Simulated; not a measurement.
# How long does PBE0 take for ZnH2SCl5?

ZnH2SCl5 has 9 atoms, and is taken here with a charge of −2 and with spin multiplicity 2. A run at the PBE0-D4/def2-SVP level (149 basis functions) finished in 6.0 s, on 4 threads of an Intel Xeon at 2.7 GHz, building on an earlier run.

Neighbour distances: Zn–Cl 2.32 to 2.42 Å, S–H 1.39 Å. No bond of normal length joins ZnCl4, H2S and Cl, which come within 2.30 Å. Single points, computed with an electronic-structure code. Settings: def2-SVP (149 functions); unrestricted; no search from other starts; started from an earlier run. Hardware for each run: 4 threads of an Intel Xeon at 2.7 GHz.

| Method | Energy (hartree) | Wall time |
| --- | --- | --- |
| PBE-D4 | −4477.52328 | 3.1 s |
| PBE0-D4 | −4477.78557 | 6.0 s |

No ratio is drawn from the two times, because of a start from an earlier run. The highest filled level lies above zero in at least one run, where the extra charge is then held only by the finite basis.

The PBE0-D4 run was launched with `dft run in.yaml --threads 4 --pin off --events-out ev --progress --plain --max-ram 4787MiB`.

Each time is the wall time of a single run on a host shared with other jobs, which makes it rough. The program was a development build of December 2026, and later builds may differ in speed. The results hold for the settings shown, and need not be converged.
